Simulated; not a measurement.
# Timings for C4H3F: HF and r²SCAN

C4H3F (SMILES [CH2+]C=C=[C]F) has 8 atoms, and is taken here with a charge of +1 and with spin multiplicity 2. A run at the r²SCAN-D4/def2-SVP level (85 basis functions) finished in 1.0 s, on 2 threads of an Intel Xeon 6975P-C (Granite Rapids). Every run below took under ten seconds.

Neighbour distances: C–F 1.24 Å, C–C 1.22 to 1.38 Å, C–H 1.08 to 1.09 Å. Single points, computed with an electronic-structure code. Settings: unrestricted. Each run used 2 threads of an Intel Xeon 6975P-C (Granite Rapids).
- r²SCAN-D4 (def2-SVP, 85 functions; no search from other starts): 1.0 s; energy −253.28288 hartree
- HF (STO-3G, 28 functions): 0.16 s; energy −249.00827 hartree

No ratio is drawn from the two times, since the runs differ in settings.

The r²SCAN-D4/def2-SVP run was launched with `dft run input.yaml --threads 2 --pin off --max-ram 4350MiB --events-out events.jsonl --progress --plain --runs-dir runs`.

Times are wall-clock times, each measured once on a host shared with other jobs, which makes it rough. The times of the program are those of a development build of December 2026. Unless noted, its times include a search for a lower state from other starts. Results belong to these settings; their convergence is not shown here.
